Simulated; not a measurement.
# In4BiP3 at 2 levels of theory: results, times and hardware

The system is a crystal of composition In4BiP3. A run at the r²SCAN level (8 atoms, 6×4×4 k mesh) needed 43 s, on 2 threads of an Arm Neoverse V1. Every run below took under a minute.

Cell: 8 atoms, space group Pmm2, edges of 4.308, 8.657 and 6.112 Å, angles of 90°, 28.49 Å³ per atom. Single points with forces and stress, run with an electronic-structure code. Settings: a 6×4×4 k mesh; no spin polarisation. Each run used 2 threads of an Arm Neoverse V1.

| Method | Basis | Gap (eV) | Pressure (GPa) | Largest force (eV/Å) | Wall time | Notes |
| --- | --- | --- | --- | --- | --- | --- |
| PBE | PAW, 420 eV | none | 1.6 | 0.083 | 30 s | also bands on a path |
| r²SCAN | PAW, 500 eV | none | 0.0 | 0.000 | 43 s |  |

No cost ratio is given, since the runs differ in settings.

The r²SCAN run was launched with `dft run input.yaml --threads 2 --pin off --max-ram 3686MiB --backend cpu --events-out ev --progress --plain --runs-dir out`.

Each time is the wall time of a single run on a shared host, where other jobs can slow it. The times of the program are those of a development build of December 2026. The results hold for the settings shown, and need not be converged.
